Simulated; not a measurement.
# How long does CCSD(T) take for C7H7OP?

C7H7OP (SMILES C=Cc1cc(O)ccp1) has 16 atoms, and is taken here as neutral and with spin multiplicity 1. A run at the CCSD(T)/def2-SVP level (165 basis functions) needed 2.2 min, on 2 threads of an Arm Neoverse V1. Every run below took under five minutes.

Neighbour distances include: C–P 1.75 to 1.77 Å, C–O 1.35 Å, C–C 1.35 to 1.47 Å, O–H 0.97 Å. Single points, run with an electronic-structure code. Each run used 2 threads of an Arm Neoverse V1.

| Method | Basis | Energy (hartree) | Correlation energy (hartree) | Wall time | Notes |
| --- | --- | --- | --- | --- | --- |
| MP2 | def2-TZVPP (388 functions) | −686.34158 | −1.49151 | 35 s | 13 frozen orbitals |
| CCSD(T) | def2-SVP (165 functions) | −685.67026 | −1.32429 | 2.2 min | 13 frozen orbitals |

No ratio is drawn from the two times, since the runs differ in settings.

Another geometry was used too. Neighbour distances include: C–P 1.73 to 1.76 Å, C–O 1.36 Å, C–C 1.33 to 1.46 Å, O–H 0.96 Å. Single point, run with an electronic-structure code. Settings: def2-SVP (165 functions); no search from other starts. r²SCAN-D4 took 5.4 s on 2 threads of an Arm Neoverse V1. Result: energy −686.92261 hartree, HOMO–LUMO gap 3.20 eV.

The CCSD(T)/def2-SVP run was launched with `dft run input.yaml --threads 2 --pin off --max-ram 5220MiB --events-out events.jsonl --progress --plain --runs-dir runs`.

Each time is the wall time of a single run on a shared host, where other jobs can slow it. The program was a development build of December 2026, and later builds may differ in speed. Unless noted, its times include a search for a lower state from other starts. Results belong to these settings; their convergence is not shown here.
